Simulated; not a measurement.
# Ga17N15: results and run times by method

The system is a supercell of composition Ga17N15 with a charge of −1 per cell. A run at the HSE06 level (32 atoms, 1×1×1 shifted k mesh) took 40 s, on one NVIDIA H100 GPU and 2 threads of an AMD EPYC 7R13 (Zen 3), building on an earlier run.

Cell: 32 atoms, edges of 6.437, 6.437 and 10.487 Å, angles of 90°, 90° and 120°, 11.76 Å³ per atom. Single points with forces, computed with an electronic-structure code. Settings: a 1×1×1 shifted k mesh; spin-polarised; total moment held. Each run used one NVIDIA H100 GPU and 2 threads of an AMD EPYC 7R13 (Zen 3).

| Method | Basis | Gap (eV) | Largest force (eV/Å) | Net moment (μB) | Wall time | Notes |
| --- | --- | --- | --- | --- | --- | --- |
| PBE | PAW (an earlier set), 550 eV | 0.52 | 0.031 | 1.00 | 2.1 s |  |
| r²SCAN | PAW (an earlier set), 500 eV | 0.88 | 0.153 | 1.00 | 7.0 s |  |
| HSE06 | PAW (an earlier set), 420 eV | 1.59 | 0.108 | 1.00 | 40 s | started from an earlier run; also populations, field gradients and analysis of states |

No ratio to PBE is drawn for r²SCAN or HSE06, since the runs differ in settings. At one k point in this cell, the results of HSE06 may be off.

Times are wall-clock times, each measured once on a host shared with other jobs, which makes it rough. Other jobs may have used the GPU too. The program was a development build of December 2026, and later builds may differ in speed. With spin, its times can include a search for a lower state. Gaps lie between the cell's highest filled and lowest empty level on the k mesh. The 1×1×1 mesh is coarse, and a denser one would cost more. The results hold for the settings shown, and need not be converged.
